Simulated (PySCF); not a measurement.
# GaSiNH8S at 4 levels of theory: results, times and hardware

GaSiNH8S (SMILES [NH3+][GaH2-][S][SiH3]) has 12 atoms, and is taken here as neutral and with spin multiplicity 1. An NMR calculation at the B3LYP/pcSseg-2 level (297 basis functions) needed 70 s in PySCF, on 1 thread of an Arm Neoverse N1.

Neighbour distances include: Ga–S 2.28 Å, Ga–N 2.13 Å, Si–S 2.12 Å, Ga–H 1.57 Å. NMR calculations, run with PySCF 2.14.0 (with in-house routines). Settings: pcSseg-2 (297 functions); density fitting.
- BP86: 84 s on 1 thread of an Arm Neoverse N1; mean H shielding 27.43 ppm, HOMO–LUMO gap 4.51 eV
- PBE: 82 s on 1 thread of an Arm Neoverse N1; mean H shielding 27.39 ppm, HOMO–LUMO gap 4.33 eV
- B3LYP: 70 s on 1 thread of an Arm Neoverse N1; mean H shielding 27.71 ppm, HOMO–LUMO gap 5.70 eV
- PBE0: 60 s on 1 thread of an Intel Xeon Platinum 8259CL (Cascade Lake); mean H shielding 27.57 ppm, HOMO–LUMO gap 6.25 eV

On like hardware and at like settings, B3LYP took about 0.85 times as long as PBE. A ratio under one can come from fewer iterations or a quieter host. No ratio to PBE is drawn for PBE0, since the runs differ in hardware.

Each time is the wall time of a single run on a host shared with other jobs, which makes it rough. The results hold for the settings shown, and need not be converged.
